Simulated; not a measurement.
# Al47CHO72: results and run times by method

The system is a supercell of composition Al47CHO72 with a charge of +1 per cell. A run at the HSE06 level (121 atoms, 1×1×1 shifted k mesh) took 75 s, on one NVIDIA GB300 GPU and 8 threads of an Arm Neoverse V2.

Cell: 121 atoms, edges of 9.548, 9.548 and 13.014 Å, angles of 90°, 90° and 120°, 8.49 Å³ per atom. Single points with forces, populations and analysis of states, run with an electronic-structure code. Settings: a 1×1×1 shifted k mesh; spin-polarised; symmetry off.

| Method | Basis | Gap (eV) | Largest force (eV/Å) | Net moment (μB) | Wall time | Hardware |
| --- | --- | --- | --- | --- | --- | --- |
| PBE | PAW, 420 eV | 2.06 | 0.278 | 1.00 | 12 s | 1 × NVIDIA H100 + 4 threads, AMD EPYC 7R13 (Zen 3) |
| r²SCAN | PAW, 500 eV | 3.35 | 0.671 | 1.00 | 18 s | 1 × NVIDIA H100 + 4 threads, AMD EPYC 7R13 (Zen 3) |
| HSE06 | PAW, 420 eV | 4.15 | 0.813 | 1.00 | 75 s | 1 × NVIDIA GB300 + 8 threads, Arm Neoverse V2 |

No ratio to PBE is drawn for r²SCAN or HSE06, since the runs differ in hardware or settings. The gap is 2.09 eV wider with HSE06 than with PBE.

The HSE06 run was launched with `dft run in.yaml --threads 8 --pin off --max-ram 118750MiB --runs-dir r --events-out ev --progress --plain --backend cuda --devices 0,`.

Times are wall-clock times, each measured once on a host shared with other jobs, which makes it rough. Other jobs may have used the GPU too. The times of the program are those of a development build of December 2026. With spin, its times can include a search for a lower state. Gaps lie between the cell's highest filled and lowest empty level on the k mesh. The 1×1×1 mesh is coarse, and a denser one would cost more. Results belong to these settings; their convergence is not shown here.
